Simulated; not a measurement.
How long does CCSD(T) take for C6H12?

C6H12 has 18 atoms, and is taken here with a charge of +1 and with spin multiplicity 2. A run at the CCSD(T)/def2-TZVPP level (354 basis functions) finished in 1.7 min, on one NVIDIA H100 GPU and 2 threads of an AMD EPYC 7R13 (Zen 3). Every run below took under five minutes.

Neighbour distances: C–C 1.51 to 1.55 Å, C–H 1.09 to 1.10 Å. Single points, run with an electronic-structure code. Settings: unrestricted. Hardware for each run: one NVIDIA H100 GPU and 2 threads of an AMD EPYC 7R13 (Zen 3).

Method     Basis                       Energy (hartree)  Correlation energy (hartree)  Wall time  Notes
PBE-D4     def2-TZVPP (354 functions)  −235.25757        –                             16 s
r²SCAN-D4  def2-TZVPP (354 functions)  −235.43031        –                             16 s
B3LYP-D4   def2-TZVPP (354 functions)  −235.59627        –                             11 s
PBE0-D4    def2-TZVPP (354 functions)  −235.28576        –                             14 s
ωB97M-V    def2-TZVPP (354 functions)  −235.41994        –                             11 s
B2PLYP     def2-TZVPP (354 functions)  −235.32659        –                             14 s       6 frozen orbitals
MP2        def2-QZVPP (702 functions)  −234.98206        −1.06677                      59 s       6 frozen orbitals
CCSD(T)    def2-TZVPP (354 functions)  −235.02410        −1.11991                      1.7 min    6 frozen orbitals

No ratio to PBE-D4/def2-TZVPP is drawn for the higher levels, because of different settings or searches for a lower state. The T1 diagnostic reaches 0.051, so coupled cluster is less dependable here than usual.

The CCSD(T)/def2-TZVPP run was launched with:
    dft run in.yaml --threads 2 --pin off --events-out ev --progress --plain --max-ram 20480MiB --backend cuda --devices 0, --max-vram 18GiB

Times are wall-clock times, each measured once on a host shared with other jobs, which makes it rough. Other jobs may have used the GPU too. The times of the program are those of a development build of December 2026. Unless noted, its times include a search for a lower state from other starts. The results hold for the settings shown, and need not be converged.
